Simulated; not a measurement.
# C2H5BCl2O: results and run times by method

C2H5BCl2O (SMILES CCOB(Cl)Cl) has 11 atoms, and is taken here as neutral and with spin multiplicity 1. A run at the PBE0-D4/def2-SVP level (117 basis functions) finished in 1.5 s, on 4 threads of an Arm Neoverse V1.

Neighbour distances include: B–Cl 1.75 to 1.76 Å, C–O 1.43 Å, B–O 1.33 Å, C–C 1.51 Å. Single points, computed with an electronic-structure code. Hardware for each run: 4 threads of an Arm Neoverse V1.

| Method | Basis | Energy (hartree) | Wall time | Notes |
| --- | --- | --- | --- | --- |
| LDA | def2-TZVPP | −1095.40154 | 1.6 s |  |
| PBE-D4 | def2-TZVPP | −1099.33243 | 2.6 s |  |
| r²SCAN-D4 | def2-TZVPP | −1099.77162 | 5.3 s |  |
| B3LYP-D4 | def2-TZVPP | −1099.98240 | 3.7 s |  |
| PBE0-D4 | def2-SVP (117 functions) | −1098.91225 | 1.5 s |  |
| ωB97M-V | def2-TZVPP | −1099.81303 | 11 s |  |
| B2PLYP | def2-TZVPP | −1099.52407 | 7.3 s | 14 frozen orbitals |

At the same numerical settings on the same kind of machine, r²SCAN-D4/def2-TZVPP took about 2.0 times as long as PBE-D4/def2-TZVPP, ωB97M-V/def2-TZVPP about 4.1 times and B2PLYP/def2-TZVPP about 2.8 times. No ratio to PBE-D4/def2-TZVPP is drawn for PBE0-D4/def2-SVP, since the runs differ in settings.

The PBE0-D4/def2-SVP run was launched with `dft run input.yaml --threads 4 --pin off --max-ram 10240MiB --backend cpu --events-out ev --progress --plain --runs-dir out`.

Each time is the wall time of a single run on a host shared with other jobs, which makes it rough. The times of the program are those of a development build of December 2026. Unless noted, its times include a search for a lower state from other starts. The results hold for the settings shown, and need not be converged.
